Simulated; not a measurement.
How long does r²SCAN take for C2H5BN?

C2H5BN has 9 atoms, and is taken here with a charge of −1 and with spin multiplicity 1. A run at the r²SCAN-D4/def2-SVPD level (120 basis functions) finished in 1.8 s, on 2 threads of an Intel Xeon Platinum 8259CL (Cascade Lake). Every run below took under ten seconds.

Neighbour distances: C–N 1.18 Å, B–C 1.61 Å, C–H 1.08 to 1.10 Å, B–H 1.25 Å. No bond of normal length joins CHN and CH4B, which come within 1.71 Å. Single points, run with an electronic-structure code. Each run used 2 threads of an Intel Xeon Platinum 8259CL (Cascade Lake).

Method     Basis                      Energy (hartree)  Wall time  Notes
r²SCAN-D4  def2-SVPD (120 functions)  −158.47107        1.8 s      no search from other starts
HF         STO-3G (25 functions)      −155.41704        0.14 s

No cost ratio is given, since the runs differ in settings.

The r²SCAN-D4/def2-SVPD run was launched with:
    dft run input.yaml --threads 2 --pin off --max-ram 4350MiB --events-out events.jsonl --progress --plain --runs-dir runs

Each time is the wall time of a single run on a shared host, where other jobs can slow it. The times of the program are those of a development build of December 2026. Unless noted, its times include a search for a lower state from other starts. Results belong to these settings; their convergence is not shown here.
